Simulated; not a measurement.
# C4H7ClSi at 3 levels of theory: results, times and hardware

C4H7ClSi (SMILES C=CC(Cl)=C[SiH3]) has 13 atoms, and is taken here as neutral and with spin multiplicity 1. A run at the CCSD(T)/def2-SVP level (127 basis functions) took 18 s, on 2 threads of an Intel Xeon Platinum 8259CL (Cascade Lake). Every run below took under a minute.

Neighbour distances include: C–Cl 1.76 Å, Si–C 1.87 Å, C–C 1.34 to 1.46 Å, Si–H 1.49 to 1.50 Å. Single points, run with an electronic-structure code. Each one ran with 2 threads of an Intel Xeon Platinum 8259CL (Cascade Lake).
- MP2 (def2-TZVPP, 306 functions; 14 frozen orbitals): 14 s; energy −904.97376 hartree, correlation energy −0.96058 hartree
- CCSD(T) (def2-SVP, 127 functions; 14 frozen orbitals): 18 s; energy −904.44523 hartree, correlation energy −0.86445 hartree

No ratio is drawn from the two times, since the runs differ in settings.

Another geometry was used too. Neighbour distances include: C–Cl 1.75 Å, Si–C 1.88 Å, C–C 1.33 to 1.45 Å, Si–H 1.46 to 1.47 Å. Single point, run with an electronic-structure code. Settings: def2-SVP (127 functions); no search from other starts. r²SCAN-D4 took 2.6 s on 2 threads of an Intel Xeon Platinum 8259CL (Cascade Lake). Result: energy −905.77986 hartree, HOMO–LUMO gap 3.95 eV.

The CCSD(T)/def2-SVP run was launched with `dft run input.yaml --threads 2 --pin off --max-ram 5220MiB --events-out events.jsonl --progress --plain --runs-dir runs`.

Each time is the wall time of a single run on a shared host, where other jobs can slow it. The program was a development build of December 2026, and later builds may differ in speed. Unless noted, its times include a search for a lower state from other starts. Results belong to these settings; their convergence is not shown here.
